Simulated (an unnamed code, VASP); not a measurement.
# Zn16Se3S13: PBEsol and r²SCAN

The system is a periodic cell of composition Zn16Se3S13. A run at the r²SCAN level (64 atoms, 1×1×1 shifted k mesh) took 6.6 s in the unnamed code, on one NVIDIA GB300 GPU and 8 threads of an Arm Neoverse V2.

Cell: 64 atoms, edges of 10.817 Å, angles of 90°, 19.77 Å³ per atom. Single point with forces, populations and analysis of states, computed with the unnamed code. Settings: plane waves to 500 eV with PAW; a 1×1×1 shifted k mesh; no spin polarisation; symmetry off. r²SCAN took 6.6 s on one NVIDIA GB300 GPU and 8 threads of an Arm Neoverse V2. Result: gap 3.53 eV, largest force 0.047 eV/Å.

The cell is the same as above. Single point with forces and stress, run with VASP 6.6.1. Settings: plane waves to 500 eV with PAW (S, Se, Zn); a 1×1×1 shifted k mesh; no spin polarisation; symmetry off; PBEsol. Result: gap 2.90 eV, pressure 0.1 GPa, largest force 0.031 eV/Å.

The r²SCAN run was launched with `dft run in.yaml --threads 8 --pin off --max-ram 118750MiB --runs-dir r --events-out ev --progress --plain --backend cuda --devices 0,`.

Times are wall-clock times, each measured once on a shared host, where other jobs can slow it. Other jobs may have used the GPU too. The unnamed code was a development build of December 2026, and later builds may differ in speed. Gaps are read on the k mesh, which can miss the band edges. The results hold for the settings shown, and need not be converged.
